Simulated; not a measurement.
# How long does CCSD(T) take for GaHClF?

GaHClF has 4 atoms, and is taken here as neutral and with spin multiplicity 1. A run at the CCSD(T)/def2-TZVPP level (135 basis functions) finished in 17 s, on 2 threads of an Arm Neoverse V1. Every run below took under a minute.

Neighbour distances: Ga–F 1.81 Å, Cl–H 1.30 Å. No bond of normal length joins GaF and HCl, which come within 1.77 Å. Single points, run with an electronic-structure code. Hardware for each run: 2 threads of an Arm Neoverse V1.

| Method | Basis | Energy (hartree) | Correlation energy (hartree) | HOMO–LUMO gap (eV) | Wall time | Notes |
| --- | --- | --- | --- | --- | --- | --- |
| BLYP-D4 | def2-TZVPP (135 functions) | −2485.70305 | – | – | 1.1 s |  |
| PBE-D4 | def2-TZVPP (135 functions) | −2485.05496 | – | – | 0.95 s |  |
| B97M-V | def2-TZVPP (135 functions) | −2485.09639 | – | – | 4.5 s |  |
| r²SCAN-D4 | def2-TZVPP (135 functions) | −2485.53817 | – | – | 2.4 s |  |
| HF | STO-3G (33 functions) | −2454.01650 | – | – | 0.96 s |  |
| B3LYP-D4 | def2-TZVPP (135 functions) | −2485.70180 | – | – | 1.4 s |  |
| PBE0-D4 | def2-TZVPP (135 functions) | −2485.12381 | – | 6.55 | 1.4 s |  |
| ωB97M-V | def2-TZVPP (135 functions) | −2485.47421 | – | – | 4.8 s |  |
| B2PLYP | def2-TZVPP (135 functions) | −2485.08151 | – | – | 2.5 s | 15 frozen orbitals |
| MP2 | def2-QZVPP (246 functions) | −2483.90687 | −0.95368 | – | 7.0 s | 15 frozen orbitals |
| RPA@PBE | def2-TZVPP (135 functions) | −2483.86808 | −1.02512 | – | 2.5 s | 15 frozen orbitals |
| CCSD(T) | def2-TZVPP (135 functions) | −2483.59701 | −0.70172 | – | 17 s | 15 frozen orbitals |

On like hardware and at like settings, B2PLYP/def2-TZVPP took about 2.4 times as long as BLYP-D4/def2-TZVPP, RPA@PBE/def2-TZVPP about 2.4 times and CCSD(T)/def2-TZVPP about 16 times. No ratio to BLYP-D4/def2-TZVPP is drawn for MP2/def2-QZVPP, since the runs differ in settings.

The CCSD(T)/def2-TZVPP run was launched with `dft run in.yaml --threads 2 --pin off --events-out ev --progress --plain --max-ram 4352MiB`.

Times are wall-clock times, each measured once on a host shared with other jobs, which makes it rough. The times of the program are those of a development build of December 2026. Unless noted, its times include a search for a lower state from other starts. The results hold for the settings shown, and need not be converged.
